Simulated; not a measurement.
What LDA and CCSD(T) cost for C2H5BSe

C2H5BSe (SMILES CB1C[Se]1) has 9 atoms, and is taken here as neutral and with spin multiplicity 1. A run at the CCSD(T)/def2-TZVPP level (211 basis functions) took 2.9 min, on 2 threads of an Arm Neoverse V1.

Neighbour distances: C–Se 2.02 Å, B–Se 1.90 Å, B–C 1.53 to 1.54 Å, C–H 1.09 to 1.10 Å. Single points, run with an electronic-structure code. Hardware for each run: 2 threads of an Arm Neoverse V1.

Method        Basis                       Energy (hartree)  Correlation energy (hartree)  HOMO–LUMO gap (eV)  Dipole (D)  Wall time  Notes
LDA           def2-TZVPP (211 functions)  −2501.21441       –                             3.98                –           1.9 s
revPBE-D4     def2-TZVPP (211 functions)  −2505.46271       –                             4.11                –           3.1 s
B97M-V        def2-TZVPP (211 functions)  −2505.24863       –                             4.67                –           15 s
r²SCAN-D4     def2-TZVPP (211 functions)  −2505.59413       –                             4.58                1.75        7.5 s      also forces
CAM-B3LYP-D4  def2-TZVPP (211 functions)  −2505.72839       –                             8.40                –           5.0 s
HSE06-D4      def2-TZVPP (211 functions)  −2505.25344       –                             5.26                –           5.0 s
PBE0-D4       def2-TZVPP (211 functions)  −2505.25751       –                             6.03                –           4.5 s
B2PLYP        def2-TZVPP (211 functions)  −2505.18806       –                             –                   –           8.5 s      12 frozen orbitals
MP2           def2-QZVPP (410 functions)  −2504.30965       −1.04413                      –                   –           33 s       12 frozen orbitals
RPA@PBE       def2-TZVPP (211 functions)  −2504.32118       −1.15214                      –                   –           8.0 s      12 frozen orbitals
CCSD(T)       def2-TZVPP (211 functions)  −2503.98803       −0.77418                      –                   –           2.9 min    12 frozen orbitals

At the same numerical settings on the same kind of machine, B2PLYP/def2-TZVPP took about 4.5 times as long as LDA/def2-TZVPP, RPA@PBE/def2-TZVPP about 4.2 times and CCSD(T)/def2-TZVPP about 91 times. No ratio to LDA/def2-TZVPP is drawn for r²SCAN-D4/def2-TZVPP or MP2/def2-QZVPP, since the runs differ in settings.

The CCSD(T)/def2-TZVPP run was launched with:
    dft run in.yaml --threads 2 --pin off --events-out ev --progress --plain --max-ram 4352MiB

Each time is the wall time of a single run on a shared host, where other jobs can slow it. The times of the program are those of a development build of December 2026. Unless noted, its times include a search for a lower state from other starts. Results belong to these settings; their convergence is not shown here.
